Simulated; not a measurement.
# The cost of calculations on Cs8Pb8I21Br3

The system is a periodic cell of composition Cs8Pb8I21Br3. A run at the r²SCAN level (40 atoms, 1×1×1 shifted k mesh) needed 8.0 s, on one NVIDIA GB300 GPU and 8 threads of an Arm Neoverse V2. Every run below took under a minute.

Cell: 40 atoms, space group P1, edges of 12.217 Å, angles of 90°, 45.59 Å³ per atom. Single point with forces, populations and analysis of states, run with an electronic-structure code. Settings: plane waves to 500 eV with PAW; a 1×1×1 shifted k mesh; no spin polarisation; symmetry off. r²SCAN took 8.0 s on one NVIDIA GB300 GPU and 8 threads of an Arm Neoverse V2. Result: gap 3.13 eV, largest force 0.052 eV/Å.

Starting cell: 40 atoms, space group P1, edges of 12.421 Å, angles of 90°, 47.91 Å³ per atom. Relaxation of the atoms and part of the cell, computed with an electronic-structure code. Further output: populations. Settings: plane waves to 420 eV with PAW; a 1×1×1 shifted k mesh; no spin polarisation; symmetry off. PBEsol took 37 s on one NVIDIA GB300 GPU and 8 threads of an Arm Neoverse V2. Result: relaxed volume 45.59 Å³/atom, gap 2.74 eV.

The r²SCAN run was launched with `dft run in.yaml --threads 8 --pin off --max-ram 118750MiB --runs-dir r --events-out ev --progress --plain --backend cuda --devices 0,`.

Each time is the wall time of a single run on a host shared with other jobs, which makes it rough. Other jobs may have used the GPU too. The program was a development build of December 2026, and later builds may differ in speed. Gaps are read on the k mesh, which can miss the band edges. Results belong to these settings; their convergence is not shown here.
